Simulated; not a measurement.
# BSnSiH2Cl at 4 levels of theory: results, times and hardware

BSnSiH2Cl has 6 atoms, and is taken here with a charge of +1 and with spin multiplicity 2. A run at the CCSD(T)/def2-SVP level (86 basis functions) took 53 s, on 2 threads of an Intel Xeon Platinum 8259CL (Cascade Lake).

Neighbour distances: Sn–Cl 2.85 Å, Sn–Si 2.71 Å, B–Cl 1.80 Å, B–H 1.19 Å. Single points, computed with an electronic-structure code. Settings: unrestricted; core potential. Each run used 2 threads of an Intel Xeon Platinum 8259CL (Cascade Lake).

| Method | Basis | Energy (hartree) | Correlation energy (hartree) | Wall time | Notes |
| --- | --- | --- | --- | --- | --- |
| PBE0 | def2-TZVPD (200 functions) | −989.44905 | – | 79 s | also forces |
| MP2 | def2-TZVPP (193 functions) | −988.01923 | −0.62785 | 2.1 min | 15 frozen orbitals |
| CCSD(T) | def2-SVP (86 functions) | −987.51344 | −0.41309 | 53 s | 15 frozen orbitals |

No ratio to PBE0/def2-TZVPD is drawn for MP2/def2-TZVPP or CCSD(T)/def2-SVP, since the runs differ in settings. ⟨S²⟩ of the unrestricted determinant reaches 1.62, against 0.75 for a pure spin state. The T1 diagnostic reaches 0.099, so coupled cluster is less dependable here than usual.

Another geometry was used too. Neighbour distances: Sn–Cl 2.65 Å, Sn–Si 2.62 Å, B–Cl 1.69 Å, B–H 1.17 Å. Single point, computed with an electronic-structure code. Settings: def2-SVP (86 functions); unrestricted; no search from other starts; core potential. r²SCAN-D4 took 3.6 s on 2 threads of an Intel Xeon Platinum 8259CL (Cascade Lake). Result: energy −989.45645 hartree.

⟨S²⟩ of the unrestricted determinant reaches 1.36, against 0.75 for a pure spin state.

The CCSD(T)/def2-SVP run was launched with `dft run input.yaml --threads 2 --pin off --max-ram 4350MiB --events-out events.jsonl --progress --plain --runs-dir runs`.

Each time is the wall time of a single run on a host shared with other jobs, which makes it rough. The times of the program are those of a development build of December 2026. Unless noted, its times include a search for a lower state from other starts. The results hold for the settings shown, and need not be converged.
